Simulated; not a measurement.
Timings for C6H7BS: r²SCAN and PBE0

C6H7BS (SMILES C=CC1=CB(S)C=C1) has 15 atoms, and is taken here as neutral and with spin multiplicity 3, which need not be its ground state. A run at the PBE0/def2-SVPD level (223 basis functions) took 46 s, on 2 threads of an Intel Xeon at 2.5 GHz (Skylake/Cascade Lake).

Neighbour distances include: B–S 1.79 Å, C–C 1.35 to 1.52 Å, B–C 1.56 to 1.58 Å, S–H 1.35 Å. Single point, run with an electronic-structure code. Settings: def2-SVPD (223 functions); unrestricted. PBE0 took 46 s on 2 threads of an Intel Xeon at 2.5 GHz (Skylake/Cascade Lake). Result: energy −655.05907 hartree.

Another geometry was used too. Neighbour distances include: B–S 1.77 Å, C–C 1.33 to 1.49 Å, B–C 1.56 to 1.57 Å, S–H 1.33 Å. Single point, computed with an electronic-structure code. Settings: def2-SVP (151 functions); unrestricted; no search from other starts. r²SCAN-D4 took 14 s on 2 threads of an Intel Xeon at 2.5 GHz (Skylake/Cascade Lake). Result: energy −655.31960 hartree.

The PBE0/def2-SVPD run was launched with:
    dft run input.yaml --threads 2 --pin off --max-ram 5220MiB --events-out events.jsonl --progress --plain --runs-dir runs

Times are wall-clock times, each measured once on a host shared with other jobs, which makes it rough. The times of the program are those of a development build of December 2026. Unless noted, its times include a search for a lower state from other starts. The results hold for the settings shown, and need not be converged.
